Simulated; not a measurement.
# What HF and r²SCAN cost for Si2NH2F2

Si2NH2F2 has 7 atoms, and is taken here as neutral and with spin multiplicity 2. A run at the r²SCAN-D4/def2-SVP level (88 basis functions) took 1.7 s, on 2 threads of an Intel Xeon 6975P-C (Granite Rapids). Every run below took under ten seconds.

Neighbour distances: Si–F 1.61 Å, Si–N 1.61 Å, Si–H 1.46 Å. No bond of normal length joins SiF2 and SiNH2, which come within 2.92 Å. Single points, run with an electronic-structure code. Settings: unrestricted. Hardware for each run: 2 threads of an Intel Xeon 6975P-C (Granite Rapids).

| Method | Basis | Energy (hartree) | Wall time | Notes |
| --- | --- | --- | --- | --- |
| r²SCAN-D4 | def2-SVP (88 functions) | −834.01413 | 1.7 s | no search from other starts |
| HF | STO-3G (35 functions) | −822.08485 | 0.36 s |  |

No cost ratio is given, since the runs differ in settings. ⟨S²⟩ of the unrestricted determinant reaches 1.43, against 0.75 for a pure spin state.

The r²SCAN-D4/def2-SVP run was launched with `dft run input.yaml --threads 2 --pin off --max-ram 4350MiB --events-out events.jsonl --progress --plain --runs-dir runs`.

Each time is the wall time of a single run on a host shared with other jobs, which makes it rough. The program was a development build of December 2026, and later builds may differ in speed. Unless noted, its times include a search for a lower state from other starts. The results hold for the settings shown, and need not be converged.
